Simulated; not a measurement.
# How long does PBE0 take for Al10As10H30?

Al10As10H30 has 50 atoms, and is taken here as neutral and with spin multiplicity 3, which need not be its ground state. A run at the PBE0-D4/def2-SVP level (650 basis functions) finished in 69 s, on one NVIDIA H100 GPU and 5 threads of an AMD EPYC 7R13 (Zen 3). Every run below took under five minutes.

Neighbour distances: Al–As 2.46 to 2.56 Å, As–H 1.51 Å, Al–H 1.59 to 1.60 Å. Single points, computed with an electronic-structure code. Settings: def2-SVP (650 functions); unrestricted; no search from other starts; density fitting. Hardware for each run: one NVIDIA H100 GPU and 5 threads of an AMD EPYC 7R13 (Zen 3).

| Method | Energy (hartree) | Wall time | Notes |
| --- | --- | --- | --- |
| PBE-D4 | −24793.19079 | 29 s | started from an earlier run |
| PBE0-D4 | −24794.12235 | 69 s |  |

No ratio is drawn from the two times, since the runs differ in settings.

The PBE0-D4 run was launched with `dft run in.yaml --threads 5 --pin off --events-out ev --progress --plain --max-ram 66560MiB --backend cuda --devices 0, --max-vram 37GiB`.

Each time is the wall time of a single run on a shared host, where other jobs can slow it. Other jobs may have used the GPU too. The program was a development build of December 2026, and later builds may differ in speed. The results hold for the settings shown, and need not be converged.
